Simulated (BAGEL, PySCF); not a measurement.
# Timings for C2H5Se: HF and B3LYP

C2H5Se (SMILES C[CH][SeH]) has 8 atoms, and is taken here as neutral and with spin multiplicity 2. A run at the B3LYP/ccECP-cc-pVTZ level (157 basis functions) needed 74 s in PySCF, on 1 thread of an Arm Neoverse V1. Every run below took under five minutes.

Neighbour distances: C–Se 1.87 Å, C–C 1.49 Å, Se–H 1.45 Å, C–H 1.08 to 1.10 Å. Single point, computed with PySCF 2.14.0. Settings: ccECP-cc-pVTZ (157 functions); unrestricted; core potential. B3LYP took 74 s on 1 thread of an Arm Neoverse V1. Result: energy −23.68742 hartree, dipole 0.85 D.

The geometry is the same as above. Single point, run with BAGEL 1.2.2. Settings: def2-SVP (85 functions); restricted open-shell; density fitting with qzvpp-jkfit. HF took 3.6 s on 1 thread of an Arm Neoverse V1. Result: energy −2478.08234 hartree, dipole 1.16 D.

The B3LYP/ccECP-cc-pVTZ run was launched with `OMP_NUM_THREADS=1 python run.py`.

Times are wall-clock times, each measured once on a host shared with other jobs, which makes it rough. Results belong to these settings; their convergence is not shown here.
